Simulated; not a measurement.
# What PBE and r²SCAN cost for MgSn2N2

The system is a crystal of composition MgSn2N2. A run at the r²SCAN level (5 atoms, 12×12×12 k mesh) took 27 s, on 1 thread of an Intel Xeon 6975P-C (Granite Rapids). Every run below took under five minutes.

Cell: 5 atoms, space group R-3m, edges of 9.877 Å, angles of 19°, 17.79 Å³ per atom. Single points with forces and stress, run with an electronic-structure code. Settings: a 12×12×12 k mesh; no spin polarisation. Each run used 1 thread of an Intel Xeon 6975P-C (Granite Rapids).
- PBE (plane waves to 420 eV with PAW; also bands on a path, DOS, Bader charges, populations and fields on a grid): 76 s; gap 0.87 eV, pressure 0.0 GPa, largest force 0.004 eV/Å
- r²SCAN (plane waves to 500 eV with PAW): 27 s; gap 1.10 eV, pressure −2.9 GPa, largest force 0.390 eV/Å

No cost ratio is given, since the runs differ in settings.

The r²SCAN run was launched with `dft run input.yaml --threads 1 --pin off --max-ram 2560MiB --backend cpu --events-out ev --progress --plain --runs-dir out`.

Times are wall-clock times, each measured once on a shared host, where other jobs can slow it. The program was a development build of December 2026, and later builds may differ in speed. Gaps are read on the k mesh, which can miss the band edges. The results hold for the settings shown, and need not be converged.
